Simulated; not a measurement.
# The cost of calculations on CH5F2GeO

CH5F2GeO (SMILES [CH3][Ge]([OH2+])([F])[F]) has 10 atoms, and is taken here with a charge of +1 and with spin multiplicity 1. A run at the CCSD(T)/def2-SVP level (113 basis functions) took 9.9 s, on 2 threads of an Intel Xeon 6975P-C (Granite Rapids). Every run below took under a minute.

Neighbour distances include: Ge–F 1.73 Å, Ge–O 2.01 Å, Ge–C 1.90 Å, O–H 0.98 Å. Single points, run with an electronic-structure code. Hardware for each run: 2 threads of an Intel Xeon 6975P-C (Granite Rapids).

| Method | Basis | Energy (hartree) | Correlation energy (hartree) | HOMO–LUMO gap (eV) | Wall time | Notes |
| --- | --- | --- | --- | --- | --- | --- |
| PBE0 | def2-TZVPD (256 functions) | −2392.41342 | – | 9.65 | 5.7 s | also forces |
| MP2 | def2-TZVPP (242 functions) | −2391.04325 | −1.16535 | – | 3.6 s | 13 frozen orbitals |
| CCSD(T) | def2-SVP (113 functions) | −2390.18232 | −0.97254 | – | 9.9 s | 13 frozen orbitals |

No ratio to PBE0/def2-TZVPD is drawn for MP2/def2-TZVPP or CCSD(T)/def2-SVP, since the runs differ in settings.

Another geometry was used too. Neighbour distances include: Ge–F 1.71 Å, Ge–O 2.10 Å, Ge–C 1.98 Å, O–H 0.97 Å. Single point, computed with an electronic-structure code. Settings: def2-SVP (113 functions); no search from other starts. r²SCAN-D4 took 1.1 s on 2 threads of an Intel Xeon 6975P-C (Granite Rapids). Result: energy −2392.18374 hartree, HOMO–LUMO gap 7.56 eV.

The CCSD(T)/def2-SVP run was launched with `dft run input.yaml --threads 2 --pin off --max-ram 4350MiB --events-out events.jsonl --progress --plain --runs-dir runs`.

Each time is the wall time of a single run on a shared host, where other jobs can slow it. The times of the program are those of a development build of December 2026. Unless noted, its times include a search for a lower state from other starts. Results belong to these settings; their convergence is not shown here.
